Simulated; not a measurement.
# How long does r²SCAN take for GeH3OF?

GeH3OF has 6 atoms, and is taken here as neutral and with spin multiplicity 1. A run at the r²SCAN-D4/def2-SVP level (75 basis functions) took 1.8 s, on 2 threads of an Intel Xeon at 2.5 GHz (Skylake/Cascade Lake). Every run below took under ten seconds.

Neighbour distances: Ge–F 1.86 Å, Ge–O 1.75 Å, O–H 0.96 Å. No bond of normal length joins GeHOF, H and H, which come within 0.80 Å. Single points, run with an electronic-structure code. Hardware for each run: 2 threads of an Intel Xeon at 2.5 GHz (Skylake/Cascade Lake).

| Method | Basis | Energy (hartree) | Wall time | Notes |
| --- | --- | --- | --- | --- |
| r²SCAN-D4 | def2-SVP (75 functions) | −2253.40984 | 1.8 s | no search from other starts |
| HF | STO-3G (31 functions) | −2225.30393 | 0.27 s |  |

No cost ratio is given, since the runs differ in settings.

The r²SCAN-D4/def2-SVP run was launched with `dft run input.yaml --threads 2 --pin off --max-ram 4350MiB --events-out events.jsonl --progress --plain --runs-dir runs`.

Each time is the wall time of a single run on a host shared with other jobs, which makes it rough. The times of the program are those of a development build of December 2026. Unless noted, its times include a search for a lower state from other starts. Results belong to these settings; their convergence is not shown here.
